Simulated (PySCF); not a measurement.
# How long does PBE0 take for C6H14N2Si2?

C6H14N2Si2 (SMILES N#CC1CCN([SiH2]C[SiH3])C1) has 24 atoms, and is taken here as neutral and with spin multiplicity 1. An NMR calculation at the PBE0/pcSseg-1 level (254 basis functions) needed 66 s in PySCF, on 1 thread of an Arm Neoverse V1. Every run below took under five minutes.

Neighbour distances include: Si–N 1.74 Å, Si–C 1.88 Å, C–N 1.16 to 1.46 Å, C–C 1.46 to 1.54 Å. NMR calculations, computed with PySCF 2.14.0 (with in-house routines). Settings: pcSseg-1 (254 functions); density fitting. Each run used 1 thread of an Arm Neoverse V1.

| Method | Mean C shielding (ppm) | Mean H shielding (ppm) | HOMO–LUMO gap (eV) | Wall time | Notes |
| --- | --- | --- | --- | --- | --- |
| PBE0 | 134.9 | 28.27 | 6.85 | 66 s | continuum solvent, water |
| ωB97X-D | 136.0 | 28.56 | 10.59 | 87 s |  |

No cost ratio is given, since the runs differ in settings.

Each time is the wall time of a single run on a host shared with other jobs, which makes it rough. The results hold for the settings shown, and need not be converged.
